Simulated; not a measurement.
# The cost of calculations on C7H7OP

C7H7OP (SMILES Cc1ccpc(C=O)c1) has 16 atoms, and is taken here as neutral and with spin multiplicity 1. A run at the CCSD(T)/def2-SVP level (165 basis functions) took 2.2 min, on 2 threads of an Arm Neoverse V2.

Neighbour distances: C–P 1.74 to 1.75 Å, C–O 1.21 Å, C–C 1.39 to 1.51 Å, C–H 1.10 to 1.12 Å. Single points, run with an electronic-structure code. Each run used 2 threads of an Arm Neoverse V2.

| Method | Basis | Energy (hartree) | Correlation energy (hartree) | Wall time | Notes |
| --- | --- | --- | --- | --- | --- |
| MP2 | def2-TZVPP (388 functions) | −686.36012 | −1.48933 | 35 s | 13 frozen orbitals |
| CCSD(T) | def2-SVP (165 functions) | −685.69379 | −1.32424 | 2.2 min | 13 frozen orbitals |

No cost ratio is given, since the runs differ in settings.

Another geometry was used too. Neighbour distances: C–P 1.74 to 1.75 Å, C–O 1.21 Å, C–C 1.38 to 1.50 Å, C–H 1.08 to 1.11 Å. Single point, run with an electronic-structure code. Settings: def2-SVP (165 functions); no search from other starts. r²SCAN-D4 took 4.5 s on 2 threads of an Arm Neoverse V2. Result: energy −686.93747 hartree.

The CCSD(T)/def2-SVP run was launched with `dft run input.yaml --threads 2 --pin off --max-ram 5220MiB --events-out events.jsonl --progress --plain --runs-dir runs`.

Each time is the wall time of a single run on a shared host, where other jobs can slow it. The times of the program are those of a development build of December 2026. Unless noted, its times include a search for a lower state from other starts. Results belong to these settings; their convergence is not shown here.
